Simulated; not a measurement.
# What r²SCAN and CCSD(T) cost for C3H9NOSi2

C3H9NOSi2 (SMILES C=C[SiH](C=O)N[SiH3]) has 16 atoms, and is taken here as neutral and with spin multiplicity 1. A run at the CCSD(T)/def2-SVP level (151 basis functions) took 53 s, on 2 threads of an Arm Neoverse V2. Every run below took under a minute.

Neighbour distances include: Si–N 1.73 to 1.76 Å, Si–C 1.87 to 1.93 Å, C–O 1.22 Å, C–C 1.34 Å. Single points, run with an electronic-structure code. Hardware for each run: 2 threads of an Arm Neoverse V2.

| Method | Basis | Energy (hartree) | Correlation energy (hartree) | Wall time | Notes |
| --- | --- | --- | --- | --- | --- |
| MP2 | def2-TZVPP (365 functions) | −827.32275 | −1.16318 | 19 s | 15 frozen orbitals |
| CCSD(T) | def2-SVP (151 functions) | −826.70445 | −1.04347 | 53 s | 15 frozen orbitals |

No cost ratio is given, since the runs differ in settings.

Another geometry was used too. Neighbour distances include: Si–N 1.71 to 1.76 Å, Si–C 1.89 to 1.91 Å, C–O 1.21 Å, C–C 1.32 Å. Single point, computed with an electronic-structure code. Settings: def2-SVP (151 functions); no search from other starts. r²SCAN-D4 took 3.6 s on 2 threads of an Arm Neoverse V2. Result: energy −828.12751 hartree, HOMO–LUMO gap 3.33 eV.

The CCSD(T)/def2-SVP run was launched with `dft run input.yaml --threads 2 --pin off --max-ram 5220MiB --events-out events.jsonl --progress --plain --runs-dir runs`.

Each time is the wall time of a single run on a shared host, where other jobs can slow it. The program was a development build of December 2026, and later builds may differ in speed. Unless noted, its times include a search for a lower state from other starts. Results belong to these settings; their convergence is not shown here.
